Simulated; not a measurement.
# C7H5ClO2: results and run times by method

C7H5ClO2 (SMILES O=C(O)c1ccccc1Cl) has 15 atoms, and is taken here as neutral and with spin multiplicity 3, which need not be its ground state. A run at the B3LYP-D4/def2-TZVP level (346 basis functions) finished in 60 s, on 4 threads of an Arm Neoverse V1. Every run below took under five minutes.

Neighbour distances include: C–Cl 1.73 Å, C–O 1.20 to 1.36 Å, C–C 1.38 to 1.49 Å, O–H 0.97 Å. Single point with forces, computed with an electronic-structure code. Settings: def2-TZVP (346 functions); unrestricted. B3LYP-D4 took 60 s on 4 threads of an Arm Neoverse V1. Result: energy −880.50266 hartree, dipole 3.35 D.

Another geometry was used too. Neighbour distances include: C–Cl 1.72 Å, C–O 1.20 to 1.35 Å, C–C 1.38 to 1.48 Å, O–H 0.97 Å. Single point, run with an electronic-structure code. Settings: def2-SVP (169 functions); unrestricted; no search from other starts. r²SCAN-D4 took 2.2 s on 4 threads of an AMD EPYC 9R45 (Zen 5). Result: energy −879.58069 hartree.

The B3LYP-D4/def2-TZVP run was launched with `dft run input.yaml --threads 4 --pin off --max-ram 11264MiB --backend cpu --events-out ev --progress --plain --runs-dir out`.

Each time is the wall time of a single run on a shared host, where other jobs can slow it. The times of the program are those of a development build of December 2026. Unless noted, its times include a search for a lower state from other starts. Results belong to these settings; their convergence is not shown here.
